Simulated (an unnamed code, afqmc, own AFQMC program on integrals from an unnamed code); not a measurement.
# Ge2: results and run times by method

Ge2 has 2 atoms, and is taken here as neutral and with spin multiplicity 3, which need not be its ground state. A run at the CCSDT(Q)/cc-pVTZ level (86 basis functions) took 3.8 min in the unnamed code, on 1 thread of an Intel Xeon at 2.5 GHz.

Neighbour distances: Ge–Ge 2.38 Å. The geometry need not be a minimum. Single points, run with the unnamed code.

| Method | Basis | Energy (hartree) | Correlation energy (hartree) | Wall time | Hardware | Notes |
| --- | --- | --- | --- | --- | --- | --- |
| BLYP | cc-pVTZ (86 functions) | −4154.15379 | – | 14 s | 1 thread, Intel Xeon at 2.5 GHz | unrestricted |
| PBE | cc-pVTZ (86 functions) | −4153.39806 | – | 15 s | 1 thread, Intel Xeon at 2.5 GHz | unrestricted |
| r²SCAN | cc-pVTZ (86 functions) | −4153.99835 | – | 35 s | 1 thread, Intel Xeon at 2.5 GHz | unrestricted |
| HF | cc-pVTZ (86 functions) | −4150.77128 | – | 35 s | 1 thread, Intel Xeon at 2.5 GHz | unrestricted |
| B3LYP | cc-pVTZ (86 functions) | −4154.11687 | – | 22 s | 1 thread, Intel Xeon at 2.5 GHz | unrestricted |
| PBE0 | cc-pVTZ (86 functions) | −4153.49757 | – | 12 s | 1 thread, Intel Xeon at 2.5 GHz | unrestricted |
| ωB97M-V | cc-pVTZ (86 functions) | −4153.79316 | – | 69 s | 1 thread, Intel Xeon at 2.5 GHz | unrestricted |
| B2PLYP | cc-pVTZ (86 functions) | −4153.19832 | – | 20 s | 1 thread, Intel Xeon at 2.5 GHz | 28 frozen orbitals; unrestricted |
| MP2 | def2-SVP (64 functions) | −4150.28444 | −0.12027 | 20 s | 1 thread, Intel Xeon at 2.5 GHz | 28 frozen orbitals; unrestricted |
| RPA@PBE | cc-pVTZ (86 functions) | −4151.03304 | −0.30129 | 26 s | 1 thread, Intel Xeon at 2.5 GHz | 28 frozen orbitals; unrestricted |
| SC-NEVPT2(4,4) | cc-pVDZ (54 functions) | −4150.74494 | – | 12 s | 1 thread, AMD EPYC 7R13 (Zen 3) | frozen core; restricted open-shell |
| CCSD(T) | cc-pVTZ (86 functions) | −4150.95261 | −0.18134 | 2.4 min | 1 thread, Intel Xeon at 2.5 GHz | 28 frozen orbitals; unrestricted |
| CCSD(T) | def2-QZVPP (178 functions) | −4150.96523 | −0.18983 | 29 s | 1 × NVIDIA H100 + 1 thread, AMD EPYC 7R13 (Zen 3) | 28 frozen orbitals; unrestricted |
| CCSDT(Q) | cc-pVTZ (86 functions) | −4150.95484 | −0.18357 | 3.8 min | 1 thread, Intel Xeon at 2.5 GHz | 28 frozen orbitals; unrestricted |
| CCSDTQ | cc-pVDZ (54 functions) | −4150.78437 | −0.15477 | 23 s | 1 × NVIDIA H100 + 2 threads, AMD EPYC 7R13 (Zen 3) | 28 frozen orbitals; unrestricted |
| full CI | cc-pVDZ (54 functions) | −4150.78426 | – | 58 s | 1 × NVIDIA H100 + 2 threads, AMD EPYC 7R13 (Zen 3) | 28 frozen orbitals; restricted open-shell |

No ratio to PBE/cc-pVTZ is drawn for the higher levels, because of different hardware or settings or searches for a lower state. CCSDT(Q)/cc-pVTZ lies 2.23 millihartree below CCSD(T)/cc-pVTZ.

The geometry is the same as above. Single points, run with afqmc (an in-house AFQMC program). Settings: unrestricted; 8 correlated electrons; integrals made beforehand.

| Method | Basis | Energy (hartree) | Hardware | Notes |
| --- | --- | --- | --- | --- |
| AFQMC/HF | cc-pVDZ (54 functions) | −4150.77778 | 1 thread, Arm Neoverse V2 | phaseless, with the HF trial state; statistical error 1.01 millihartree |
| AFQMC/HF | cc-pVTZ (86 functions) | −4150.94758 | 1 × NVIDIA H100 + 2 threads, AMD EPYC 7R13 (Zen 3) | phaseless, with the HF trial state; statistical error 0.83 millihartree |

Another geometry was used too. Neighbour distances: Ge–Ge 2.53 Å. Single points, run with the unnamed code. Settings: unrestricted.

| Method | Basis | Energy (hartree) | Correlation energy (hartree) | Wall time | Hardware | Notes |
| --- | --- | --- | --- | --- | --- | --- |
| PBE | aug-cc-pVDZ (72 functions) | −4153.26303 | – | 6.5 s | 1 thread, Intel Xeon Platinum 8259CL (Cascade Lake) |  |
| RPA@PBE | aug-cc-pVTZ (118 functions) | −4151.03728 | −0.31209 | 12 s | 1 × NVIDIA H100 + 2 threads, AMD EPYC 7R13 (Zen 3) | 28 frozen orbitals |

No cost ratio is given, since the runs differ in hardware and settings.

The CCSDT(Q)/cc-pVTZ run was launched with `dft run in.yaml --threads 1 --pin off --events-out ev --progress --plain --max-ram 2393MiB`.

Times are wall-clock times, each measured once on a shared host, where other jobs can slow it. Other jobs may have used the GPU too. The times of the unnamed code are those of a development build of December 2026. Unless noted, its times include a search for a lower state from other starts. Results belong to these settings; their convergence is not shown here.
